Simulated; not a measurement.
# C3H2O: results and run times by method

C3H2O (SMILES C#C.[C-]#[O+]) has 6 atoms, and is taken here as neutral and with spin multiplicity 1. A geometry optimisation at the B3LYP-D4/def2-TZVPP level (152 basis functions) finished in 10 s, on 4 threads of an AMD EPYC 9R45 (Zen 5).

Neighbour distances at the start: C–O 1.14 Å, C–C 1.22 Å, C–H 1.08 Å. No bond of normal length joins C2H2 and CO, which come within 3.17 Å. Geometry optimisations, run with an electronic-structure code.
- PBE-D4 (def2-SVP, 66 functions): 13 s on 2 threads of an Intel Xeon at 2.5 GHz (Skylake/Cascade Lake); energy −190.26587 hartree, dipole 0.30 D
- r²SCAN-D4 (def2-TZVPP, 152 functions): 7.2 s on 4 threads of an AMD EPYC 9R45 (Zen 5); energy −190.60743 hartree, dipole 0.19 D
- HF (6-31G*, 64 functions): 46 s on 2 threads of an Intel Xeon at 2.5 GHz (Skylake/Cascade Lake); energy −189.55661 hartree, dipole 0.29 D
- B3LYP-D4 (def2-TZVPP, 152 functions): 10 s on 4 threads of an AMD EPYC 9R45 (Zen 5); energy −190.73176 hartree, dipole 0.12 D
- PBE0-D4 (def2-TZVPP, 152 functions): 25 s on 4 threads of an Arm Neoverse N1; energy −190.49074 hartree, dipole 0.14 D

No ratio to PBE-D4/def2-SVP is drawn for r²SCAN-D4/def2-TZVPP, B3LYP-D4/def2-TZVPP or PBE0-D4/def2-TZVPP, since the runs differ in hardware and settings.

The B3LYP-D4/def2-TZVPP run was launched with `dft run input.yaml --threads 4 --pin off --max-ram 10240MiB --backend cpu --events-out ev --progress --plain --runs-dir out`.

Times are wall-clock times, each measured once on a host shared with other jobs, which makes it rough. The times of the program are those of a development build of December 2026. Unless noted, its times include a search for a lower state from other starts. The results hold for the settings shown, and need not be converged.
